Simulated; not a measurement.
# C4HFN2O at 3 levels of theory: results, times and hardware

C4HFN2O (SMILES N#Cc1ncoc1F) has 9 atoms, and is taken here as neutral and with spin multiplicity 1. A run at the CCSD(T)/def2-SVP level (117 basis functions) finished in 42 s, on 2 threads of an AMD EPYC 7R13 (Zen 3). Every run below took under a minute.

Neighbour distances include: C–F 1.30 Å, C–O 1.34 to 1.37 Å, C–N 1.16 to 1.39 Å, C–C 1.37 to 1.42 Å. Single points, computed with an electronic-structure code. Each run used 2 threads of an AMD EPYC 7R13 (Zen 3).
- MP2 (def2-TZVPP, 262 functions; 8 frozen orbitals): 19 s; energy −436.83294 hartree, correlation energy −1.46111 hartree
- CCSD(T) (def2-SVP, 117 functions; 8 frozen orbitals): 42 s; energy −436.09511 hartree, correlation energy −1.23930 hartree

No ratio is drawn from the two times, since the runs differ in settings.

Another geometry was used too. Neighbour distances include: C–F 1.31 Å, C–O 1.34 to 1.35 Å, C–N 1.14 to 1.38 Å, C–C 1.37 to 1.41 Å. Single point, computed with an electronic-structure code. Settings: def2-SVP (117 functions); no search from other starts. r²SCAN-D4 took 1.8 s on 2 threads of an AMD EPYC 7R13 (Zen 3). Result: energy −436.98849 hartree.

The CCSD(T)/def2-SVP run was launched with `dft run input.yaml --threads 2 --pin off --max-ram 4350MiB --events-out events.jsonl --progress --plain --runs-dir runs`.

Each time is the wall time of a single run on a shared host, where other jobs can slow it. The program was a development build of December 2026, and later builds may differ in speed. Unless noted, its times include a search for a lower state from other starts. The results hold for the settings shown, and need not be converged.
